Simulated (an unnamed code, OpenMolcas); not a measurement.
# How long does ωB97X-V take for C2H2FIn?

C2H2FIn (SMILES C#[C][InH][F]) has 6 atoms, and is taken here as neutral and with spin multiplicity 1. A run at the ωB97X-V/def2-QZVPD level (346 basis functions) took 44 s in the unnamed code, on 2 threads of an Intel Xeon at 2.5 GHz (Skylake/Cascade Lake).

Neighbour distances include: In–F 1.95 Å, In–C 2.13 Å, C–C 1.20 Å, In–H 1.69 Å. Single point with forces, computed with the unnamed code. Settings: def2-QZVPD (346 functions); core potential. ωB97X-V took 44 s on 2 threads of an Intel Xeon at 2.5 GHz (Skylake/Cascade Lake). Result: energy −367.34839 hartree, HOMO–LUMO gap 10.64 eV, dipole 2.74 D.

The geometry is the same as above. Single point, computed with OpenMolcas 26.06. Settings: STO-3G (44 functions), HF. Result: energy −5856.81446 hartree, HOMO–LUMO gap 13.53 eV, dipole 1.28 D.

The ωB97X-V/def2-QZVPD run was launched with `dft run input.yaml --threads 2 --pin off --max-ram 5400MiB --backend cpu --events-out ev --progress --plain --runs-dir out`.

Times are wall-clock times, each measured once on a shared host, where other jobs can slow it. The unnamed code was a development build of December 2026, and later builds may differ in speed. Unless noted, its times include a search for a lower state from other starts. The results hold for the settings shown, and need not be converged.
